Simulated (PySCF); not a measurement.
What CAM-B3LYP and PBE0 cost for H3SeS

H3SeS has 5 atoms, and is taken here with a charge of −1 and with spin multiplicity 1. An NMR calculation at the PBE0/pcSseg-3 level (266 basis functions) took 42 s in PySCF, on 1 thread of an Intel Xeon Platinum 8488C (Sapphire Rapids). Every run below took under a minute.

Neighbour distances: Se–H 1.47 Å, S–H 1.34 to 1.44 Å. No bond of normal length joins HSe and H2S, which come within 2.15 Å. TDDFT calculation with polarisability, computed with PySCF 2.14.0 (with in-house routines). Settings: def2-TZVPD (130 functions); density fitting. CAM-B3LYP (6 singlets and 2 triplets) took 13 s on 1 thread of an Intel Xeon Platinum 8488C (Sapphire Rapids). Result: lowest singlet excitation 3.87 eV, HOMO–LUMO gap 5.83 eV.

The geometry is the same as above. NMR calculation with field gradients and a triplet excitation, run with PySCF 2.14.0 (with in-house routines). Settings: pcSseg-3 (266 functions); density fitting. PBE0 took 42 s on 1 thread of an Intel Xeon Platinum 8488C (Sapphire Rapids). Result: mean H shielding 27.04 ppm, HOMO–LUMO gap 4.75 eV.

Times are wall-clock times, each measured once on a shared host, where other jobs can slow it. The results hold for the settings shown, and need not be converged.
